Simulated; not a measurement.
# ZrP2H6Cl4: results and run times by method

ZrP2H6Cl4 has 13 atoms, and is taken here as neutral and with spin multiplicity 1. A run at the RPA@PBE/def2-TZVP level (298 basis functions) needed 12 s, on 4 threads of an Arm Neoverse V2, building on an earlier run. Every run below took under a minute.

Neighbour distances: Zr–Cl 2.37 to 2.42 Å, Zr–P 2.85 Å, P–H 1.43 Å. Single points, computed with an electronic-structure code. Settings: no search from other starts. Each one ran with 4 threads of an Arm Neoverse V2.

| Method | Basis | Energy (hartree) | Correlation energy (hartree) | HOMO–LUMO gap (eV) | Dipole (D) | Wall time | Notes |
| --- | --- | --- | --- | --- | --- | --- | --- |
| LDA | def2-TZVP (298 functions) | −2565.93944 | – | 3.68 | – | 2.8 s | core potential; started from an earlier run |
| PBE-D4 | def2-TZVP (298 functions) | −2573.51610 | – | 3.76 | 5.38 | 6.0 s | core potential; started from an earlier run; also forces |
| B97M-V | def2-TZVP (298 functions) | −2573.93356 | – | 4.27 | – | 26 s | core potential; started from an earlier run |
| r²SCAN-D4 | def2-TZVP (298 functions) | −2574.42580 | – | 4.16 | – | 11 s | core potential; started from an earlier run |
| HF | STO-3G (87 functions) | −5999.38384 | – | 13.20 | – | 0.75 s |  |
| LC-ωPBE | def2-TZVP (298 functions) | −2573.86609 | – | 10.44 | – | 7.5 s | core potential; started from an earlier run |
| PBE0-D4 | def2-TZVP (298 functions) | −2573.70022 | – | 5.73 | – | 11 s | core potential; started from an earlier run |
| MP2 | def2-TZVP (298 functions) | −2571.28599 | −1.38925 | – | – | 8.0 s | 30 frozen orbitals; core potential; started from an earlier run |
| RPA@PBE | def2-TZVP (298 functions) | −2572.08173 | −2.30627 | – | – | 12 s | 30 frozen orbitals; core potential; started from an earlier run |

No ratio to PBE-D4/def2-TZVP is drawn for the higher levels, since the runs differ in settings.

The RPA@PBE/def2-TZVP run was launched with `dft run in.yaml --threads 4 --pin off --events-out ev --progress --plain --max-ram 4787MiB`.

Times are wall-clock times, each measured once on a shared host, where other jobs can slow it. The times of the program are those of a development build of December 2026. Results belong to these settings; their convergence is not shown here.
